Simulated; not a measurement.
What LDA and CCSD(T) cost for C4H11AlN2

C4H11AlN2 has 18 atoms, and is taken here as neutral and with spin multiplicity 1. A run at the CCSD(T)/def2-TZVPP level (382 basis functions) needed 20 s, on one NVIDIA H100 GPU and 2 threads of an AMD EPYC 7R13 (Zen 3). Every run below took under a minute.

Neighbour distances include: Al–N 1.93 Å, Al–C 2.34 Å, C–N 1.33 to 1.43 Å, C–C 1.49 Å. Single points, run with an electronic-structure code. Each one ran with one NVIDIA H100 GPU and 2 threads of an AMD EPYC 7R13 (Zen 3).

Method     Basis                       Energy (hartree)  Correlation energy (hartree)  HOMO–LUMO gap (eV)  Dipole (D)  Wall time  Notes
LDA        def2-TZVPP (382 functions)  −507.69255        –                             4.18                –           13 s
BLYP-D4    def2-TZVPP (382 functions)  −511.04107        –                             4.22                –           14 s
B97M-V     def2-TZVPP (382 functions)  −511.06978        –                             4.79                –           14 s
r²SCAN-D4  def2-TZVPP (382 functions)  −510.95076        –                             4.65                4.52        22 s       also forces
HSE06-D4   def2-TZVPP (382 functions)  −510.68504        –                             5.61                –           13 s
LC-ωPBE    def2-TZVPP (382 functions)  −510.88148        –                             11.28               –           11 s
PBE0-D4    def2-TZVPP (382 functions)  −510.70762        –                             6.39                –           20 s
PBE-QIDH   def2-TZVPP (382 functions)  −510.56959        –                             –                   –           9.0 s      11 frozen orbitals
MP2        def2-QZVPP (742 functions)  −510.11951        −1.25413                      –                   –           15 s       11 frozen orbitals
RPA@PBE    def2-TZVPP (382 functions)  −510.72412        −1.95813                      –                   –           15 s       11 frozen orbitals
CCSD(T)    def2-TZVPP (382 functions)  −510.13261        −1.28723                      –                   –           20 s       11 frozen orbitals

No ratio to LDA/def2-TZVPP is drawn for the higher levels, because of different settings or a GPU on a shared host.

The CCSD(T)/def2-TZVPP run was launched with:
    dft run in.yaml --threads 2 --pin off --events-out ev --progress --plain --max-ram 32768MiB --backend cuda --devices 0, --max-vram 18GiB

Times are wall-clock times, each measured once on a shared host, where other jobs can slow it. Other jobs may have used the GPU too. The times of the program are those of a development build of December 2026. Unless noted, its times include a search for a lower state from other starts. Results belong to these settings; their convergence is not shown here.
